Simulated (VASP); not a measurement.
# TiSi2 at 2 levels of theory: results, times and hardware

The system is a crystal of composition TiSi2. A relaxation of cell and atoms at the r²SCAN level (6 atoms, 4×4×4 k mesh) needed 5.1 min in VASP, with 1 MPI rank on an Intel Xeon.

Starting cell: 6 atoms, space group Fd-3m, edges of 4.945 Å, angles of 60°, 14.25 Å³ per atom. Relaxations of cell and atoms, run with VASP 6.6.1. Settings: a 4×4×4 k mesh; no spin polarisation.

| Method | Basis | Relaxed volume (Å³/atom) | Gap (eV) | Wall time | Hardware |
| --- | --- | --- | --- | --- | --- |
| PBE | PAW (Si, Ti_sv), 600 eV | 13.79 | none | 97 s | 1 MPI rank, Intel Xeon Platinum 8259CL (Cascade Lake) |
| r²SCAN | PAW (Si, Ti_sv), 550 eV | 13.49 | none | 5.1 min | 1 MPI rank, Intel Xeon |

No cost ratio is given, since the runs differ in hardware and settings. The time of r²SCAN includes a first relaxation with PBE, which took 57 s.

Each step of the r²SCAN run was launched with `mpirun -np 1 vasp_std > vasp.out`.

Times are wall-clock times, each measured once on a shared host, where other jobs can slow it. The results hold for the settings shown, and need not be converged.
